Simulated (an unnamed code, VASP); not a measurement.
# GeTeS4 at 2 levels of theory: results, times and hardware

The system is a crystal of composition GeTeS4. A relaxation of cell and atoms at the r²SCAN+rVV10 level (6 atoms, 6×6×4 k mesh) needed 55 min in VASP, with 1 MPI rank on an AMD EPYC (Zen 5).

Starting cell: 6 atoms, space group P4/mmm, edges of 4.417, 4.417 and 6.414 Å, angles of 90°, 20.86 Å³ per atom. Relaxation of cell and atoms, computed with VASP 6.6.1. Settings: plane waves to 550 eV with PAW (Ge_d, S, Te); a 6×6×4 k mesh; no spin polarisation. r²SCAN+rVV10 took 55 min with 1 MPI rank on an AMD EPYC (Zen 5). Result: relaxed volume 21.32 Å³/atom, no gap.

The time of r²SCAN+rVV10 includes a first relaxation with PBE, which took 19 min.

Starting cell: 6 atoms, space group P4/mmm, edges of 4.913, 4.913 and 7.071 Å, angles of 90°, 28.45 Å³ per atom. Relaxation of cell and atoms, run with the unnamed code. Further output: fields on a grid. Settings: plane waves to 420 eV with PAW; a 4×4×4 k mesh; no spin polarisation; PBEsol. Result: relaxed volume 20.86 Å³/atom, no gap.

Each step of the r²SCAN+rVV10 run was launched with `mpirun -np 1 vasp_std > vasp.out`.

Each time is the wall time of a single run on a host shared with other jobs, which makes it rough. The unnamed code was a development build of December 2026. The results hold for the settings shown, and need not be converged.
